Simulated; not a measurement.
# C13H13S at 2 levels of theory: results, times and hardware

C13H13S has 27 atoms, and is taken here as neutral and with spin multiplicity 2. A run at the PBE0-D4/def2-SVP level (265 basis functions) took 23 s, on 4 threads of an Intel Xeon at 2.5 GHz, building on an earlier run.

Neighbour distances: C–S 1.79 to 1.81 Å, C–C 1.38 to 1.41 Å, C–H 1.09 to 1.10 Å. Single points, computed with an electronic-structure code. Settings: def2-SVP (265 functions); unrestricted; no search from other starts; started from an earlier run. Each run used 4 threads of an Intel Xeon at 2.5 GHz.

| Method | Energy (hartree) | Wall time |
| --- | --- | --- |
| PBE-D4 | −900.02590 | 17 s |
| PBE0-D4 | −900.10627 | 23 s |

No ratio is drawn from the two times, because of a start from an earlier run.

The PBE0-D4 run was launched with `dft run in.yaml --threads 4 --pin off --events-out ev --progress --plain --max-ram 6963MiB`.

Times are wall-clock times, each measured once on a host shared with other jobs, which makes it rough. The times of the program are those of a development build of December 2026. Results belong to these settings; their convergence is not shown here.
